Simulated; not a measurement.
# MgO10Cl2: results and run times by method

The system is a periodic cell of composition MgO10Cl2. A run at the r²SCAN level (26 atoms, 5×5×4 k mesh) took 98 s, on 2 threads of an AMD EPYC 9R45 (Zen 5). Every run below took under ten minutes.

Starting cell: 26 atoms, space group P4_2mc, edges of 7.471, 7.471 and 9.980 Å, angles of 90°, 21.42 Å³ per atom. Relaxation of the atoms, computed with an electronic-structure code. Further output: populations and field gradients. Settings: plane waves to 420 eV with PAW; a 5×5×4 k mesh; no spin polarisation. PBE took 8.8 min on 2 threads of an AMD EPYC 9R45 (Zen 5). Result: no gap.

Cell: 26 atoms, space group P4_2mc, edges of 7.471, 7.471 and 9.980 Å, angles of 90°, 21.42 Å³ per atom. Single point with forces, stress, populations and field gradients, computed with an electronic-structure code. Settings: plane waves to 500 eV with PAW; a 5×5×4 k mesh; no spin polarisation. r²SCAN took 98 s on 2 threads of an AMD EPYC 9R45 (Zen 5). Result: no gap, pressure −1.5 GPa, largest force 0.886 eV/Å.

The forces show that the atoms are well away from equilibrium.

The r²SCAN run was launched with `dft run input.yaml --threads 2 --pin off --max-ram 5120MiB --backend cpu --events-out ev --progress --plain --runs-dir out`.

Times are wall-clock times, each measured once on a shared host, where other jobs can slow it. The program was a development build of December 2026, and later builds may differ in speed. Results belong to these settings; their convergence is not shown here.
